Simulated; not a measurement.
# CuAlTe2 at 2 levels of theory: results, times and hardware

The system is a crystal of composition CuAlTe2. A run at the HSE06 level (4 atoms, 6×6×2 k mesh) took 41 s, on 4 threads of an Arm Neoverse V1. Every run below took under a minute.

Cell: 4 atoms, space group P3m1, edges of 4.267, 4.267 and 7.013 Å, angles of 90°, 90° and 120°, 27.64 Å³ per atom. Single points with forces and stress, computed with an electronic-structure code. Settings: plane waves to 420 eV with PAW; no spin polarisation. Each run used 4 threads of an Arm Neoverse V1.
- PBE (6×6×4 mesh): 2.5 s; no gap, pressure 1.3 GPa, largest force 0.143 eV/Å
- HSE06 (6×6×2 mesh): 41 s; gap 0.20 eV, pressure 0.2 GPa, largest force 0.185 eV/Å

No ratio is drawn from the two times, since the runs differ in settings.

The HSE06 run was launched with `dft run input.yaml --threads 4 --pin off --max-ram 3686MiB --backend cpu --events-out ev --progress --plain --runs-dir out`.

Each time is the wall time of a single run on a host shared with other jobs, which makes it rough. The times of the program are those of a development build of December 2026. Gaps are read on the k mesh, which can miss the band edges. Results belong to these settings; their convergence is not shown here.
